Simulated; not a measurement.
# The cost of calculations on AlSiHOF

AlSiHOF (SMILES O=[Si][AlH][F]) has 5 atoms, and is taken here as neutral and with spin multiplicity 2. A run at the r²SCAN-D4/def2-SVP level (69 basis functions) finished in 8.8 s, on 1 thread of an AMD EPYC (Zen 3). Every run below took under ten seconds.

Neighbour distances: Al–Si 2.44 Å, Al–F 1.67 Å, Si–O 1.51 Å, Al–H 1.56 Å. Single points, run with an electronic-structure code. Settings: unrestricted. Hardware for each run: 1 thread of an AMD EPYC (Zen 3).
- r²SCAN-D4 (def2-SVP, 69 functions; no search from other starts): 8.8 s; energy −707.16957 hartree
- HF (STO-3G, 29 functions): 6.7 s; energy −697.02062 hartree

No cost ratio is given, since the runs differ in settings. ⟨S²⟩ of the unrestricted determinant reaches 1.31, against 0.75 for a pure spin state. A busy host probably lengthened the run of HF/STO-3G.

The r²SCAN-D4/def2-SVP run was launched with `dft run input.yaml --threads 1 --pin off --max-ram 2610MiB --events-out events.jsonl --progress --plain --runs-dir runs`.

Each time is the wall time of a single run on a host shared with other jobs, which makes it rough. The times of the program are those of a development build of December 2026. Unless noted, its times include a search for a lower state from other starts. Results belong to these settings; their convergence is not shown here.
